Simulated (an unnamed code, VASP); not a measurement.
# Timings for GeBi2O4: r²SCAN

The system is a crystal of composition GeBi2O4. A relaxation of cell and atoms at the r²SCAN+rVV10 level (7 atoms, 6×6×6 k mesh) finished in 58 min in VASP, with 1 MPI rank on an Intel Xeon.

Starting cell: 7 atoms, space group I422, edges of 5.117 Å, angles of 110.7°, 110.7° and 107.1°, 14.71 Å³ per atom. Relaxation of cell and atoms, run with VASP 6.6.1. Settings: plane waves to 660 eV with PAW (Bi_d, Ge_d, O); a 6×6×6 k mesh; no spin polarisation. r²SCAN+rVV10 took 58 min with 1 MPI rank on an Intel Xeon. Result: relaxed volume 14.78 Å³/atom, no gap.

The time of r²SCAN+rVV10 includes a first relaxation with PBE, which took 23 min.

Starting cell: 7 atoms, space group I422, edges of 5.260 Å, angles of 104°, 104° and 121.1°, 15.50 Å³ per atom. Relaxation of cell and atoms, computed with the unnamed code. Further output: fields on a grid. Settings: plane waves to 420 eV with PAW; a 6×6×6 k mesh; no spin polarisation; PBEsol. Result: relaxed volume 14.71 Å³/atom, no gap.

Each step of the r²SCAN+rVV10 run was launched with `mpirun -np 1 vasp_std > vasp.out`.

Each time is the wall time of a single run on a shared host, where other jobs can slow it. Results belong to these settings; their convergence is not shown here.
